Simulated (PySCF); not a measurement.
What PBE and B3LYP cost for C3H5GeNO

C3H5GeNO (SMILES [NH2][GeH2][C]#CC=O) has 11 atoms, and is taken here as neutral and with spin multiplicity 1. An NMR calculation at the B3LYP/pcSseg-1 level (151 basis functions) finished in 16 s in PySCF, on 1 thread of an Arm Neoverse V1. Every run below took under a minute.

Neighbour distances include: Ge–N 1.83 Å, Ge–C 1.92 Å, C–O 1.20 Å, C–C 1.22 to 1.45 Å. NMR calculations, computed with PySCF 2.14.0 (with in-house routines). Settings: pcSseg-1 (151 functions); density fitting. Hardware for each run: 1 thread of an Arm Neoverse V1.

Method   Mean C shielding (ppm)  Mean H shielding (ppm)  HOMO–LUMO gap (eV)  Wall time
B97-D    54.7                    27.50                   3.26                22 s
PBE      50.7                    27.27                   3.13                22 s
B3LYP    49.1                    27.57                   5.19                16 s
PBE0     53.6                    27.46                   5.66                16 s
ωB97X-D  54.0                    27.62                   9.35                22 s

At the same numerical settings on the same kind of machine, PBE0 took about 0.73 times as long as PBE. A ratio under one can come from fewer iterations or a quieter host.

Each time is the wall time of a single run on a host shared with other jobs, which makes it rough. The results hold for the settings shown, and need not be converged.
